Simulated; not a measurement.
# Be30Nb2S32: results and run times by method

The system is a supercell of composition Be30Nb2S32. A run at the HSE06 level (64 atoms, 1×1×1 shifted k mesh) needed 30 s, on one NVIDIA GB200 GPU and 8 threads of an Arm Neoverse V2.

Cell: 64 atoms, edges of 9.676 Å, angles of 90°, 14.15 Å³ per atom. Single point with forces, populations and analysis of states, computed with an electronic-structure code. Settings: plane waves to 420 eV with PAW; a 1×1×1 shifted k mesh; spin-polarised; symmetry off; total moment held. HSE06 took 30 s on one NVIDIA GB200 GPU and 8 threads of an Arm Neoverse V2. Result: largest force 0.346 eV/Å.

At one k point in this cell, the results of HSE06 may be off.

Starting cell: 64 atoms, edges of 9.676 Å, angles of 90°, 14.15 Å³ per atom. Its atoms' positions may differ from those above. Relaxation of the atoms, computed with an electronic-structure code. Further output: populations. Settings: plane waves to 420 eV with PAW; a 1×1×1 shifted k mesh; no spin polarisation; symmetry off. PBEsol took 49 s on 7 threads of an Arm Neoverse V2. Result: gap 0.02 eV.

The HSE06 run was launched with `dft run in.yaml --threads 8 --pin off --max-ram 118750MiB --runs-dir r --events-out ev --progress --plain --backend cuda --devices 0, --max-vram 170GiB`.

Times are wall-clock times, each measured once on a shared host, where other jobs can slow it. Other jobs may have used the GPU too. The times of the program are those of a development build of December 2026. With spin, its times can include a search for a lower state. Gaps lie between the cell's highest filled and lowest empty level on the k mesh. Results belong to these settings; their convergence is not shown here.
